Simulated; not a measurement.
# C2H6FGaO: results and run times by method

C2H6FGaO (SMILES [CH3][Ga]([F])[CH2]O) has 11 atoms, and is taken here as neutral and with spin multiplicity 1. A run at the CCSD(T)/def2-SVP level (118 basis functions) took 17 s, on 2 threads of an Intel Xeon Platinum 8259CL (Cascade Lake).

Neighbour distances include: Ga–F 1.79 Å, Ga–C 1.97 to 2.00 Å, C–O 1.41 Å, O–H 0.97 Å. Single points, computed with an electronic-structure code. Each run used 2 threads of an Intel Xeon Platinum 8259CL (Cascade Lake).
- MP2 (def2-TZVPP, 256 functions; 13 frozen orbitals): 7.8 s; energy −2177.99399 hartree, correlation energy −1.07450 hartree
- CCSD(T) (def2-SVP, 118 functions; 13 frozen orbitals): 17 s; energy −2177.28551 hartree, correlation energy −0.92426 hartree

No ratio is drawn from the two times, since the runs differ in settings.

Another geometry was used too. Neighbour distances include: Ga–F 1.79 Å, Ga–C 2.06 to 2.10 Å, C–O 1.41 Å, O–H 0.97 Å. Single point, run with an electronic-structure code. Settings: def2-SVP (118 functions); no search from other starts. r²SCAN-D4 took 2.2 s on 2 threads of an Intel Xeon Platinum 8259CL (Cascade Lake). Result: energy −2179.19090 hartree, HOMO–LUMO gap 4.30 eV.

The CCSD(T)/def2-SVP run was launched with `dft run input.yaml --threads 2 --pin off --max-ram 5220MiB --events-out events.jsonl --progress --plain --runs-dir runs`.

Each time is the wall time of a single run on a host shared with other jobs, which makes it rough. The times of the program are those of a development build of December 2026. Unless noted, its times include a search for a lower state from other starts. The results hold for the settings shown, and need not be converged.
